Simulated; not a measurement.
What PBE and CCSD(T) cost for Sc3

Sc3 has 3 atoms, and is taken here with a charge of +1 and with spin multiplicity 1. A run at the CCSD(T)/def2-TZVPP level (192 basis functions) needed 2.5 min, on 4 threads of an Arm Neoverse V1, building on an earlier run. Every run below took under five minutes.

Neighbour distances: Sc–Sc 2.67 to 3.14 Å. Single points, computed with an electronic-structure code. Settings: no search from other starts. Each run used 4 threads of an Arm Neoverse V1.

Method     Basis                       Energy (hartree)  Correlation energy (hartree)  HOMO–LUMO gap (eV)  Wall time  Notes
LDA        def2-TZVP (135 functions)   −2275.93967       –                             0.16                1.1 s      started from an earlier run
PBE-D4     def2-TZVP (135 functions)   −2281.08883       –                             0.27                1.8 s      started from an earlier run
r²SCAN-D4  def2-TZVP (135 functions)   −2281.61660       –                             0.62                4.9 s      started from an earlier run
HF         6-31G (81 functions)        −2278.71892       –                             5.70                1.0 s
HSE06-D4   def2-TZVP (135 functions)   −2281.12296       –                             1.25                3.0 s      started from an earlier run
PBE0-D4    def2-TZVP (135 functions)   −2281.14645       –                             1.99                3.6 s      started from an earlier run; also forces
ωB97X-V    def2-TZVP (135 functions)   −2281.35285       –                             5.62                30 s       started from an earlier run
B2PLYP     def2-TZVP (135 functions)   −2281.23404       –                             –                   5.5 s      15 frozen orbitals; started from an earlier run
MP2        def2-TZVP (135 functions)   −2279.72639       −0.85172                      –                   15 s       15 frozen orbitals; started from an earlier run
RPA@PBE    def2-TZVP (135 functions)   −2280.13857       −1.38712                      –                   13 s       15 frozen orbitals; started from an earlier run
CCSD(T)    def2-TZVPP (192 functions)  −2279.86147       −0.98269                      –                   2.5 min    15 frozen orbitals; started from an earlier run

No ratio to PBE-D4/def2-TZVP is drawn for the higher levels, because of different settings or a start from an earlier run. The T1 diagnostic reaches 0.058, so coupled cluster is less dependable here than usual.

The CCSD(T)/def2-TZVPP run was launched with:
    dft run in.yaml --threads 4 --pin off --events-out ev --progress --plain --max-ram 3916MiB

Each time is the wall time of a single run on a host shared with other jobs, which makes it rough. The program was a development build of December 2026, and later builds may differ in speed. The results hold for the settings shown, and need not be converged.
